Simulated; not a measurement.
# How long does PBE0 take for C11H14Zr?

C11H14Zr has 26 atoms, and is taken here with a charge of −1 and with spin multiplicity 2. A run at the PBE0-D4/def2-SVP level (255 basis functions) finished in 32 s, on 4 threads of an Arm Neoverse V2. Every run below took under a minute.

Neighbour distances: Zr–C 2.24 to 2.53 Å, C–C 1.42 to 1.43 Å, Zr–H 1.86 to 2.43 Å, C–H 1.09 to 1.13 Å. Single points, computed with an electronic-structure code. Settings: def2-SVP (255 functions); unrestricted; no search from other starts; core potential. Hardware for each run: 4 threads of an Arm Neoverse V2.
- PBE-D4 (started from an earlier run): 15 s; energy −473.84197 hartree
- BHLYP-D4 (started from an earlier run): 31 s; energy −474.01145 hartree
- PBE0-D4: 32 s; energy −473.87420 hartree

No ratio to PBE-D4 is drawn for BHLYP-D4 or PBE0-D4, because of different settings or a start from an earlier run. The highest filled level lies above zero in at least one run, where the extra charge is then held only by the finite basis.

The PBE0-D4 run was launched with `dft run in.yaml --threads 4 --pin off --events-out ev --progress --plain --max-ram 6963MiB`.

Times are wall-clock times, each measured once on a shared host, where other jobs can slow it. The program was a development build of December 2026, and later builds may differ in speed. The results hold for the settings shown, and need not be converged.
